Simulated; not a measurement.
# What r²SCAN and CCSD(T) cost for C5H6BNO2

C5H6BNO2 (SMILES CC1OB(O)C=C1C#N) has 15 atoms, and is taken here as neutral and with spin multiplicity 1. A run at the CCSD(T)/def2-SVP level (156 basis functions) needed 56 s, on 4 threads of an Arm Neoverse V2. Every run below took under a minute.

Neighbour distances include: C–O 1.42 Å, C–N 1.16 Å, B–O 1.35 to 1.37 Å, C–C 1.35 to 1.53 Å. Single points, run with an electronic-structure code. Each run used 4 threads of an Arm Neoverse V2.
- MP2 (def2-TZVPP, 363 functions; 9 frozen orbitals): 13 s; energy −423.49446 hartree, correlation energy −1.54117 hartree
- CCSD(T) (def2-SVP, 156 functions; 9 frozen orbitals): 56 s; energy −422.81437 hartree, correlation energy −1.34795 hartree

No cost ratio is given, since the runs differ in settings.

Another geometry was used too. Neighbour distances include: C–O 1.41 Å, C–N 1.15 Å, B–O 1.34 to 1.36 Å, C–C 1.34 to 1.53 Å. Single point, computed with an electronic-structure code. Settings: def2-SVP (156 functions); no search from other starts. r²SCAN-D4 took 2.1 s on 4 threads of an Arm Neoverse V2. Result: energy −423.72322 hartree.

The CCSD(T)/def2-SVP run was launched with `dft run input.yaml --threads 4 --pin off --max-ram 7830MiB --events-out events.jsonl --progress --plain --runs-dir runs`.

Each time is the wall time of a single run on a shared host, where other jobs can slow it. The program was a development build of December 2026, and later builds may differ in speed. Unless noted, its times include a search for a lower state from other starts. Results belong to these settings; their convergence is not shown here.
